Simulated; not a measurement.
# Mg4H3 at 3 levels of theory: results, times and hardware

Mg4H3 has 7 atoms, and is taken here with a charge of −1 and with spin multiplicity 3, which need not be its ground state. A run at the PBE0-D4/def2-TZVPD level (167 basis functions) needed 7.5 s, on 4 threads of an Arm Neoverse V2.

Neighbour distances: Mg–Mg 3.10 to 3.13 Å, Mg–H 1.71 to 1.86 Å. Single points, computed with an electronic-structure code. Settings: def2-TZVPD (167 functions); unrestricted; no search from other starts. Each one ran with 4 threads of an Arm Neoverse V2.

| Method | Energy (hartree) | Wall time | Notes |
| --- | --- | --- | --- |
| PBE-D4 | −801.60386 | 4.4 s | started from an earlier run |
| r²SCAN-D4 | −801.98625 | 9.5 s | started from an earlier run |
| PBE0-D4 | −801.67690 | 7.5 s |  |

No ratio to PBE-D4 is drawn for r²SCAN-D4 or PBE0-D4, because of different settings or a start from an earlier run. The highest filled level lies above zero in at least one run, where the extra charge is then held only by the finite basis.

The PBE0-D4 run was launched with `dft run in.yaml --threads 4 --pin off --events-out ev --progress --plain --max-ram 3916MiB`.

Each time is the wall time of a single run on a host shared with other jobs, which makes it rough. The program was a development build of December 2026, and later builds may differ in speed. The results hold for the settings shown, and need not be converged.
